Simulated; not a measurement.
# CuBSiF2 at 2 levels of theory: results, times and hardware

CuBSiF2 (SMILES FB(F)[Si][Cu]) has 5 atoms, and is taken here as neutral and with spin multiplicity 1. A run at the r²SCAN-D4/def2-SVP level (91 basis functions) needed 1.4 s, on 1 thread of an Intel Xeon 6975P-C (Granite Rapids). Every run below took under ten seconds.

Neighbour distances: Cu–Si 2.22 Å, B–Si 1.90 Å, B–F 1.35 Å. Single points, computed with an electronic-structure code. Each run used 1 thread of an Intel Xeon 6975P-C (Granite Rapids).

| Method | Basis | Energy (hartree) | HOMO–LUMO gap (eV) | Wall time | Notes |
| --- | --- | --- | --- | --- | --- |
| r²SCAN-D4 | def2-SVP (91 functions) | −2153.93721 | 0.67 | 1.4 s | no search from other starts |
| HF | STO-3G (42 functions) | −2126.38126 | – | 1.9 s |  |

No ratio is drawn from the two times, since the runs differ in settings.

The r²SCAN-D4/def2-SVP run was launched with `dft run input.yaml --threads 1 --pin off --max-ram 2610MiB --events-out events.jsonl --progress --plain --runs-dir runs`.

Times are wall-clock times, each measured once on a shared host, where other jobs can slow it. The times of the program are those of a development build of December 2026. Unless noted, its times include a search for a lower state from other starts. Results belong to these settings; their convergence is not shown here.
